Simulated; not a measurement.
# How long does CCSD(T) take for CH5AlCl2O?

CH5AlCl2O has 10 atoms, and is taken here as neutral and with spin multiplicity 1. A run at the CCSD(T)/def2-TZVPP level (258 basis functions) needed 1.8 min, on 8 threads of an Arm Neoverse V1.

Neighbour distances include: Al–Cl 2.08 to 2.09 Å, Al–O 1.80 Å, C–O 1.42 Å, Al–H 1.75 to 1.78 Å. The geometry comes from a search for a transition state. Single points, computed with an electronic-structure code. Hardware for each run: 8 threads of an Arm Neoverse V1.

| Method | Basis | Energy (hartree) | Correlation energy (hartree) | HOMO–LUMO gap (eV) | Wall time | Notes |
| --- | --- | --- | --- | --- | --- | --- |
| LDA | def2-TZVPP (258 functions) | −1274.42936 | – | – | 0.95 s |  |
| PBE-D4 | def2-TZVPP (258 functions) | −1278.73736 | – | – | 1.4 s |  |
| B97M-V | def2-TZVPP (258 functions) | −1279.06618 | – | – | 6.5 s |  |
| r²SCAN-D4 | def2-TZVPP (258 functions) | −1279.24096 | – | – | 3.1 s |  |
| HF | STO-3G (42 functions) | −1262.46013 | – | – | 0.10 s |  |
| B3LYP-D4 | def2-TZVPP (258 functions) | −1279.45303 | – | – | 2.0 s |  |
| PBE0-D4 | def2-TZVPP (258 functions) | −1278.84104 | – | 8.42 | 2.9 s |  |
| ωB97M-V | def2-TZVPP (258 functions) | −1279.26956 | – | – | 7.5 s |  |
| PBE-QIDH | def2-TZVPP (258 functions) | −1278.56761 | – | – | 4.5 s | 17 frozen orbitals |
| MP2 | def2-QZVPP (474 functions) | −1277.78114 | −0.97912 | – | 20 s | 17 frozen orbitals |
| RPA@PBE | def2-TZVPP (258 functions) | −1278.17833 | −1.47681 | – | 3.6 s | 17 frozen orbitals |
| CCSD(T) | def2-TZVPP (258 functions) | −1277.75397 | −0.99070 | – | 1.8 min | 17 frozen orbitals |

On like hardware and at like settings, PBE-QIDH/def2-TZVPP took about 3.1 times as long as PBE-D4/def2-TZVPP, RPA@PBE/def2-TZVPP about 2.5 times and CCSD(T)/def2-TZVPP about 73 times. No ratio to PBE-D4/def2-TZVPP is drawn for MP2/def2-QZVPP, since the runs differ in settings.

The CCSD(T)/def2-TZVPP run was launched with `dft run in.yaml --threads 8 --pin off --events-out ev --progress --plain --max-ram 19148MiB`.

Times are wall-clock times, each measured once on a host shared with other jobs, which makes it rough. The times of the program are those of a development build of December 2026. Unless noted, its times include a search for a lower state from other starts. The results hold for the settings shown, and need not be converged.
